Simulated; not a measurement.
# The cost of calculations on TaF5

TaF5 has 6 atoms, and is taken here as neutral and with spin multiplicity 3, which need not be its ground state. A run at the PBE0-D4/def2-TZVP level (195 basis functions) took 47 s, on 2 threads of an AMD EPYC 7R13 (Zen 3). Every run below took under a minute.

Neighbour distances: Ta–F 1.85 to 1.88 Å. Single points, run with an electronic-structure code. Settings: unrestricted; no search from other starts; core potential. Each one ran with 2 threads of an AMD EPYC 7R13 (Zen 3).

| Method | Basis | Energy (hartree) | Dipole (D) | Wall time | Notes |
| --- | --- | --- | --- | --- | --- |
| PBE-D4 | def2-TZVP (195 functions) | −556.14243 | – | 23 s | started from an earlier run |
| r²SCAN-D4 | def2-TZVP (195 functions) | −556.39893 | – | 35 s | started from an earlier run |
| B3LYP-D3(BJ) | def2-mTZVP (131 functions) | −556.53356 | 0.82 | 32 s | also forces |
| PBE0-D4 | def2-TZVP (195 functions) | −556.05716 | – | 47 s |  |

No ratio to PBE-D4/def2-TZVP is drawn for r²SCAN-D4/def2-TZVP, B3LYP-D3(BJ)/def2-mTZVP or PBE0-D4/def2-TZVP, because of different settings or a start from an earlier run.

The PBE0-D4/def2-TZVP run was launched with `dft run in.yaml --threads 2 --pin off --events-out ev --progress --plain --max-ram 32768MiB --backend cpu`.

Times are wall-clock times, each measured once on a shared host, where other jobs can slow it. The program was a development build of December 2026, and later builds may differ in speed. Results belong to these settings; their convergence is not shown here.
